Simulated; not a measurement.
# How long does CCSD(T) take for Si3NH9O?

Si3NH9O (SMILES O[SiH2]N[SiH2][SiH3]) has 14 atoms, and is taken here as neutral and with spin multiplicity 1. A run at the CCSD(T)/def2-TZVPP level (314 basis functions) finished in 12 s, on one NVIDIA H100 GPU and 2 threads of an AMD EPYC 7R13 (Zen 3).

Neighbour distances include: Si–Si 2.34 Å, Si–O 1.64 Å, Si–N 1.72 to 1.73 Å, Si–H 1.48 to 1.49 Å. Single points, run with an electronic-structure code. Each run used one NVIDIA H100 GPU and 2 threads of an AMD EPYC 7R13 (Zen 3).

| Method | Basis | Energy (hartree) | Correlation energy (hartree) | HOMO–LUMO gap (eV) | Dipole (D) | Wall time | Notes |
| --- | --- | --- | --- | --- | --- | --- | --- |
| PBE-D4 | def2-TZVPP (314 functions) | −1003.44362 | – | 5.34 | 1.01 | 3.1 s | also forces |
| r²SCAN-D4 | def2-TZVPP (314 functions) | −1003.90160 | – | 5.95 | 1.03 | 4.1 s | also forces |
| PBE0-D4 | def2-TZVPP (314 functions) | −1003.54087 | – | 7.53 | – | 3.7 s |  |
| ωB97M-V | def2-TZVPP (314 functions) | −1003.92361 | – | 11.49 | 1.04 | 8.0 s | also forces |
| ωB97X-V | def2-TZVPP (314 functions) | −1003.87092 | – | 11.94 | – | 12 s |  |
| B2PLYP | def2-TZVPP (314 functions) | −1003.58916 | – | – | – | 7.0 s | 17 frozen orbitals |
| MP2 | def2-QZVPP (594 functions) | −1002.47490 | −0.89389 | – | – | 7.0 s | 17 frozen orbitals |
| CCSD(T) | def2-TZVPP (314 functions) | −1002.47305 | −0.92635 | – | – | 12 s | 17 frozen orbitals |

No ratio to PBE-D4/def2-TZVPP is drawn for the higher levels, because of different settings or a GPU on a shared host.

The CCSD(T)/def2-TZVPP run was launched with `dft run in.yaml --threads 2 --pin off --events-out ev --progress --plain --max-ram 32768MiB --backend cuda --devices 0, --max-vram 18GiB`.

Each time is the wall time of a single run on a host shared with other jobs, which makes it rough. Other jobs may have used the GPU too. The program was a development build of December 2026, and later builds may differ in speed. Unless noted, its times include a search for a lower state from other starts. The results hold for the settings shown, and need not be converged.
